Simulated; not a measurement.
# InAl7N8 at 2 levels of theory: results, times and hardware

The system is a periodic cell of composition InAl7N8. A run at the HSE06 level (96 atoms, 1×1×1 k mesh) took 4.9 min, on 7 threads of an Arm Neoverse V2. Every run below took under ten minutes.

Cell: 96 atoms, space group P1, edges of 9.485, 10.956 and 10.171 Å, angles of 90°, 11.01 Å³ per atom. Single point with forces, populations and analysis of states, run with an electronic-structure code. Settings: plane waves to 420 eV with PAW; a 1×1×1 k mesh; no spin polarisation. HSE06 took 4.9 min on 7 threads of an Arm Neoverse V2. Result: gap 4.45 eV, largest force 0.159 eV/Å.

Starting cell: 96 atoms, space group P1, edges of 9.494, 10.962 and 10.142 Å, angles of 90°, 11.00 Å³ per atom. Relaxation of the atoms and part of the cell, run with an electronic-structure code. Further output: populations. Settings: plane waves to 420 eV with PAW; a 1×1×1 shifted k mesh; no spin polarisation; symmetry off. PBEsol took 96 s on 7 threads of an Arm Neoverse V2. Result: relaxed volume 11.01 Å³/atom, gap 3.95 eV.

Times are wall-clock times, each measured once on a shared host, where other jobs can slow it. The times of the program are those of a development build of December 2026. Gaps are read on the k mesh, which can miss the band edges. Results belong to these settings; their convergence is not shown here.
